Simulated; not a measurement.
# Si2NH6OCl at 2 levels of theory: results, times and hardware

Si2NH6OCl has 11 atoms, and is taken here with a charge of −1 and with spin multiplicity 2. A run at the PBE0/def2-SVPD level (166 basis functions) took 4.5 s, on 2 threads of an Intel Xeon 6975P-C (Granite Rapids). Every run below took under a minute.

Neighbour distances include: Si–Cl 2.07 Å, Si–O 1.65 to 1.67 Å, Si–N 1.71 Å, Si–H 1.48 to 1.49 Å. Single point, computed with an electronic-structure code. Settings: def2-SVPD (166 functions); unrestricted; no search from other starts. PBE0 took 4.5 s on 2 threads of an Intel Xeon 6975P-C (Granite Rapids). Result: energy −1171.93806 hartree.

Another geometry was used too. Neighbour distances include: Si–Cl 2.07 Å, Si–O 1.62 to 1.64 Å, Si–N 1.69 Å, Si–H 1.47 to 1.48 Å. Single point, computed with an electronic-structure code. Settings: aug-cc-pVTZ (380 functions); unrestricted. RPBE-D4 took 27 s on one NVIDIA H100 GPU and 2 threads of an AMD EPYC 7R13 (Zen 3). Result: energy −1172.95185 hartree.

The PBE0/def2-SVPD run was launched with `dft run input.yaml --threads 2 --pin off --max-ram 4350MiB --events-out events.jsonl --progress --plain --runs-dir runs`.

Times are wall-clock times, each measured once on a shared host, where other jobs can slow it. Other jobs may have used the GPU too. The program was a development build of December 2026, and later builds may differ in speed. Unless noted, its times include a search for a lower state from other starts. The results hold for the settings shown, and need not be converged.
